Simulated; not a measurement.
Timings for VO2: PBE, RPA@PBE and more

VO2 has 3 atoms, and is taken here with a charge of +1 and with spin multiplicity 3, which need not be its ground state. A run at the RPA@PBE/def2-TZVP level (107 basis functions) needed 1.9 s, on 4 threads of an Arm Neoverse V1, building on an earlier run. Every run below took under a minute.

Neighbour distances: V–O 1.79 Å, O–O 1.39 Å. Single points, computed with an electronic-structure code. Settings: unrestricted; no search from other starts. Each one ran with 4 threads of an Arm Neoverse V1.

Method      Basis                      Energy (hartree)  Correlation energy (hartree)  Wall time  Notes
BLYP-D4     def2-TZVP (107 functions)  −1094.18296       –                             2.6 s      started from an earlier run
PBE-D4      def2-TZVP (107 functions)  −1093.78112       –                             2.3 s      started from an earlier run
r²SCAN-D4   def2-TZVP (107 functions)  −1094.04524       –                             5.5 s      started from an earlier run
HF          6-31G (45 functions)       −1092.06708       –                             0.75 s
B3LYP-D4    def2-TZVP (107 functions)  −1094.14447       –                             3.4 s      started from an earlier run
r²SCAN0-D4  def2-TZVP (107 functions)  −1093.96825       –                             9.0 s      started from an earlier run
ωB97X-V     def2-TZVP (107 functions)  −1093.93457       –                             12 s       started from an earlier run
PBE-QIDH    def2-TZVP (107 functions)  −1093.57687       –                             8.0 s      7 frozen orbitals; started from an earlier run
MP2         def2-TZVP (107 functions)  −1093.08213       −0.74786                      3.0 s      7 frozen orbitals; started from an earlier run
RPA@PBE     def2-TZVP (107 functions)  −1093.47415       −1.28797                      1.9 s      7 frozen orbitals; started from an earlier run

No ratio to PBE-D4/def2-TZVP is drawn for the higher levels, because of a start from an earlier run. ⟨S²⟩ of the unrestricted determinant reaches 3.01, against 2.00 for a pure spin state.

The RPA@PBE/def2-TZVP run was launched with:
    dft run in.yaml --threads 4 --pin off --events-out ev --progress --plain --max-ram 3916MiB

Times are wall-clock times, each measured once on a shared host, where other jobs can slow it. The program was a development build of December 2026, and later builds may differ in speed. Results belong to these settings; their convergence is not shown here.
